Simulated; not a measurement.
# The cost of calculations on CH3AlSSi

CH3AlSSi has 7 atoms, and is taken here as neutral and with spin multiplicity 1. A run at the CCSD(T)/def2-TZVPP level (199 basis functions) finished in 56 s, on 2 threads of an Arm Neoverse V1. Every run below took under a minute.

Neighbour distances include: Si–S 2.11 Å, Si–C 1.65 Å, Al–C 1.93 Å, S–H 1.35 Å. No bond of normal length joins CHAlSSi and H2, which come within 2.83 Å. Single points, computed with an electronic-structure code. Settings: def2-TZVPP (199 functions). Each one ran with 2 threads of an Arm Neoverse V1.
- PBE-D4: 2.7 s; energy −969.43045 hartree
- r²SCAN-D4: 6.0 s; energy −969.81789 hartree
- B3LYP-D4: 3.4 s; energy −969.99700 hartree
- PBE0-D4: 3.9 s; energy −969.49874 hartree, HOMO–LUMO gap 3.27 eV
- ωB97M-V: 13 s; energy −969.84115 hartree
- CCSD(T) (16 frozen orbitals): 56 s; energy −968.48347 hartree, correlation energy −0.61399 hartree

On like hardware and at like settings, r²SCAN-D4 took about 2.3 times as long as PBE-D4, ωB97M-V about 4.7 times and CCSD(T) about 21 times.

The CCSD(T) run was launched with `dft run in.yaml --threads 2 --pin off --events-out ev --progress --plain --max-ram 4352MiB`.

Each time is the wall time of a single run on a host shared with other jobs, which makes it rough. The times of the program are those of a development build of December 2026. Unless noted, its times include a search for a lower state from other starts. Results belong to these settings; their convergence is not shown here.
